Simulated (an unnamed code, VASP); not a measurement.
# How long does r²SCAN take for PdZn2O4?

The system is a crystal of composition PdZn2O4. A run at the r²SCAN level (14 atoms, 7×7×7 k mesh) needed 16 min in VASP, with 1 MPI rank on an Intel Xeon.

Cell: 14 atoms, space group Fd-3m, edges of 6.017 Å, angles of 60°, 11.00 Å³ per atom. Single points with forces and stress, run with VASP 6.6.1. Settings: a 7×7×7 k mesh; no spin polarisation.

| Method | Basis | Gap (eV) | Pressure (GPa) | Largest force (eV/Å) | Wall time | Hardware | Notes |
| --- | --- | --- | --- | --- | --- | --- | --- |
| PBE | PAW (O, Pd, Zn), 600 eV | none | 9.7 | 0.026 | 5.1 min | 1 MPI rank, Intel Xeon (Emerald Rapids) |  |
| r²SCAN | PAW (O, Pd, Zn), 580 eV | none | 3.5 | 0.014 | 16 min | 1 MPI rank, Intel Xeon | also field gradients |

No ratio is drawn from the two times, since the runs differ in hardware and settings. The time of r²SCAN includes a first step with PBE, which took 5.0 min.

Starting cell: 14 atoms, space group Fd-3m, edges of 5.959 Å, angles of 60°, 10.69 Å³ per atom. Relaxation of cell and atoms, run with the unnamed code. Further output: DOS, Bader charges, populations and fields on a grid. Settings: plane waves to 500 eV with PAW; a 7×7×7 k mesh; no spin polarisation; started from an earlier run; r²SCAN. Result: relaxed volume 11.17 Å³/atom, no gap.

Each step of the r²SCAN (VASP) run was launched with `mpirun -np 1 vasp_std > vasp.out`.

Times are wall-clock times, each measured once on a host shared with other jobs, which makes it rough. The results hold for the settings shown, and need not be converged.
